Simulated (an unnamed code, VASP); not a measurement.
# Timings for BeW22S48: PBE, HSE06 and more

The system is a supercell of composition BeW22S48 with a charge of −4 per cell. A run at the HSE06 level (71 atoms, 1×1×1 shifted k mesh) needed 55 s in the unnamed code, on one NVIDIA H100 GPU and 4 threads of an AMD EPYC 7R13 (Zen 3).

Cell: 71 atoms, edges of 10.833, 10.833 and 12.165 Å, angles of 90°, 90° and 120°, 17.41 Å³ per atom. Single points with forces, computed with the unnamed code. Settings: a 1×1×1 shifted k mesh; no spin polarisation. Hardware for each run: one NVIDIA H100 GPU and 4 threads of an AMD EPYC 7R13 (Zen 3).

| Method | Basis | Gap (eV) | Largest force (eV/Å) | Wall time |
| --- | --- | --- | --- | --- |
| r²SCAN | PAW (an earlier set), 500 eV | 0.38 | 0.309 | 6.6 s |
| HSE06 | PAW (an earlier set), 420 eV | – | 0.531 | 55 s |

No cost ratio is given, since the runs differ in settings. At one k point in this cell, the results of HSE06 may be off.

Cell: 71 atoms, edges of 10.833, 10.833 and 12.165 Å, angles of 90°, 90° and 120°, 17.41 Å³ per atom. Its atoms' positions may differ from those above. Single point with forces and stress, run with VASP 6.6.1. Settings: plane waves to 520 eV with PAW (Be, S, W_sv); a 1×1×1 shifted k mesh; no spin polarisation. PBE result: largest force 0.183 eV/Å.

Times are wall-clock times, each measured once on a shared host, where other jobs can slow it. Other jobs may have used the GPU too. The unnamed code was a development build of December 2026, and later builds may differ in speed. Gaps lie between the cell's highest filled and lowest empty level on the k mesh. The results hold for the settings shown, and need not be converged.
